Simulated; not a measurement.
Al2HCl at 11 levels of theory: results, times and hardware

Al2HCl has 4 atoms, and is taken here as neutral and with spin multiplicity 1. A run at the CCSDT(Q)/cc-pVDZ level (59 basis functions) took 36 s, on 1 thread of an Arm Neoverse N1. Every run below took under five minutes.

Neighbour distances: Al–Cl 2.11 Å, Al–Al 2.54 Å, Al–H 1.58 Å. Single points, computed with an electronic-structure code. Settings: cc-pVDZ (59 functions). Each one ran with 1 thread of an Arm Neoverse N1.

Method    Energy (hartree)  Correlation energy (hartree)  Wall time  Notes
LDA       −942.05538        –                             7.5 s      unrestricted
PBE       −945.20127        –                             16 s       unrestricted
r²SCAN    −945.57880        –                             71 s       unrestricted
HF        −943.95205        –                             6.5 s      unrestricted
B3LYP     −945.72454        –                             16 s       unrestricted
PBE0      −945.28953        –                             16 s       unrestricted
ωB97M-V   −945.61674        –                             37 s       unrestricted
B2PLYP    −945.28133        –                             17 s       15 frozen orbitals; unrestricted
RPA@PBE   −944.35253        −0.42652                      29 s       15 frozen orbitals; unrestricted
CCSD(T)   −944.22423        −0.28172                      3.6 s      15 frozen orbitals
CCSDT(Q)  −944.22585        −0.28334                      36 s       15 frozen orbitals

With matching settings and hardware, CCSDT(Q) took about 10 times as long as CCSD(T). ⟨S²⟩ of the unrestricted determinant reaches 0.74, against 0.00 for a pure spin state. CCSDT(Q) lies 1.62 millihartree below CCSD(T).

The CCSDT(Q) run was launched with:
    dft run in.yaml --threads 1 --pin off --events-out ev --progress --plain --max-ram 2393MiB

Each time is the wall time of a single run on a host shared with other jobs, which makes it rough. The program was a development build of December 2026, and later builds may differ in speed. Unless noted, its times include a search for a lower state from other starts. The results hold for the settings shown, and need not be converged.
